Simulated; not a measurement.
# Timings for BSi2NH6O: PBE, CCSD(T) and more

BSi2NH6O (SMILES [SiH3]OB1N[SiH2]1) has 11 atoms, and is taken here as neutral and with spin multiplicity 1. A run at the CCSD(T)/def2-TZVPP level (261 basis functions) finished in 37 s, on 4 threads of an AMD EPYC 9R45 (Zen 5). Every run below took under a minute.

Neighbour distances include: Si–O 1.65 Å, Si–N 1.76 Å, B–Si 1.93 Å, B–O 1.35 Å. Single points, computed with an electronic-structure code. Each one ran with 4 threads of an AMD EPYC 9R45 (Zen 5).

| Method | Basis | Energy (hartree) | Correlation energy (hartree) | HOMO–LUMO gap (eV) | Dipole (D) | Wall time | Notes |
| --- | --- | --- | --- | --- | --- | --- | --- |
| PBE-D4 | def2-TZVPP (261 functions) | −737.10165 | – | 4.69 | 0.56 | 1.0 s | also forces |
| r²SCAN-D4 | def2-TZVPP (261 functions) | −737.45395 | – | 5.23 | 0.55 | 1.6 s | also forces |
| B3LYP-D4 | def2-TZVPP (261 functions) | −737.65572 | – | 6.23 | 0.37 | 1.8 s | also forces |
| PBE0-D4 | def2-TZVPP (261 functions) | −737.16876 | – | 6.64 | – | 1.1 s |  |
| ωB97X-V | def2-TZVPP (261 functions) | −737.44901 | – | 10.90 | – | 2.8 s |  |
| B2PLYP | def2-TZVPP (261 functions) | −737.23206 | – | – | – | 1.9 s | 13 frozen orbitals |
| MP2 | def2-QZVPP (491 functions) | −736.39760 | −0.83460 | – | – | 7.5 s | 13 frozen orbitals |
| CCSD(T) | def2-TZVPP (261 functions) | −736.39122 | −0.85436 | – | – | 37 s | 13 frozen orbitals |

With matching settings and hardware, r²SCAN-D4/def2-TZVPP took about 1.6 times as long as PBE-D4/def2-TZVPP, and B3LYP-D4/def2-TZVPP about 1.8 times. No ratio to PBE-D4/def2-TZVPP is drawn for the other higher levels, since the runs differ in settings.

The CCSD(T)/def2-TZVPP run was launched with `dft run in.yaml --threads 4 --pin off --events-out ev --progress --plain --max-ram 10444MiB`.

Each time is the wall time of a single run on a shared host, where other jobs can slow it. The times of the program are those of a development build of December 2026. Unless noted, its times include a search for a lower state from other starts. The results hold for the settings shown, and need not be converged.
